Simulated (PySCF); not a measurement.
The cost of calculations on C4H10OS

C4H10OS (SMILES CC(C)S(C)=O) has 16 atoms, and is taken here as neutral and with spin multiplicity 1. An NMR calculation at the PBE0/6-311G** level (176 basis functions) needed 18 s in PySCF, on 1 thread of an Arm Neoverse V1.

Neighbour distances: S–O 1.46 Å, C–S 1.85 to 1.88 Å, C–C 1.52 Å, C–H 1.08 to 1.09 Å. NMR calculations, run with PySCF 2.14.0 (with in-house routines). Settings: density fitting. Each one ran with 1 thread of an Arm Neoverse V1.

Method  Basis                     Mean C shielding (ppm)  Mean H shielding (ppm)  HOMO–LUMO gap (eV)  Wall time
PBE0    6-311G** (176 functions)  154.4                   30.44                   7.27                18 s
WP04    3-21G (78 functions)      167.8                   31.77                   6.29                5.5 s

No ratio is drawn from the two times, since the runs differ in settings.

Each time is the wall time of a single run on a shared host, where other jobs can slow it. Results belong to these settings; their convergence is not shown here.
